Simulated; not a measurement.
# Timings for C2H6GaNSi: LDA, CCSD(T) and more

C2H6GaNSi (SMILES C#C[SiH](N)[GaH2]) has 11 atoms, and is taken here as neutral and with spin multiplicity 1. A run at the CCSD(T)/def2-TZVPP level (267 basis functions) took 3.9 min, on 4 threads of an Arm Neoverse V2. Every run below took under five minutes.

Neighbour distances include: Ga–Si 2.41 Å, Si–N 1.72 Å, Si–C 1.84 Å, C–C 1.21 Å. Single points, run with an electronic-structure code. Each one ran with 4 threads of an Arm Neoverse V2.

| Method | Basis | Energy (hartree) | Correlation energy (hartree) | HOMO–LUMO gap (eV) | Dipole (D) | Wall time | Notes |
| --- | --- | --- | --- | --- | --- | --- | --- |
| LDA | def2-TZVPP (267 functions) | −2343.54751 | – | 3.12 | – | 1.4 s |  |
| revPBE-D4 | def2-TZVPP (267 functions) | −2348.72194 | – | 3.34 | – | 2.2 s |  |
| B97M-V | def2-TZVPP (267 functions) | −2348.49158 | – | 3.63 | – | 11 s |  |
| r²SCAN-D4 | def2-TZVPP (267 functions) | −2348.82186 | – | 3.73 | 1.42 | 5.5 s | also forces |
| HSE06-D4 | def2-TZVPP (267 functions) | −2348.38916 | – | 4.42 | – | 3.9 s |  |
| PBE0-D4 | def2-TZVPP (267 functions) | −2348.40440 | – | 5.18 | – | 3.6 s |  |
| r²SCAN0-D4 | def2-TZVPP (267 functions) | −2348.77432 | – | 5.45 | – | 6.0 s |  |
| PBE-QIDH | def2-TZVPP (267 functions) | −2347.95362 | – | – | – | 6.5 s | 17 frozen orbitals |
| MP2 | def2-QZVPP (510 functions) | −2347.09739 | −1.15424 | – | – | 28 s | 17 frozen orbitals |
| RPA@PBE | def2-TZVPP (267 functions) | −2347.22728 | −1.41333 | – | – | 5.5 s | 17 frozen orbitals |
| CCSD(T) | def2-TZVPP (267 functions) | −2346.82405 | −0.93629 | – | – | 3.9 min | 17 frozen orbitals |

With matching settings and hardware, PBE-QIDH/def2-TZVPP took about 4.8 times as long as LDA/def2-TZVPP, RPA@PBE/def2-TZVPP about 4.1 times and CCSD(T)/def2-TZVPP about 170 times. No ratio to LDA/def2-TZVPP is drawn for r²SCAN-D4/def2-TZVPP or MP2/def2-QZVPP, since the runs differ in settings.

The CCSD(T)/def2-TZVPP run was launched with `dft run in.yaml --threads 4 --pin off --events-out ev --progress --plain --max-ram 10444MiB`.

Each time is the wall time of a single run on a shared host, where other jobs can slow it. The times of the program are those of a development build of December 2026. Unless noted, its times include a search for a lower state from other starts. Results belong to these settings; their convergence is not shown here.
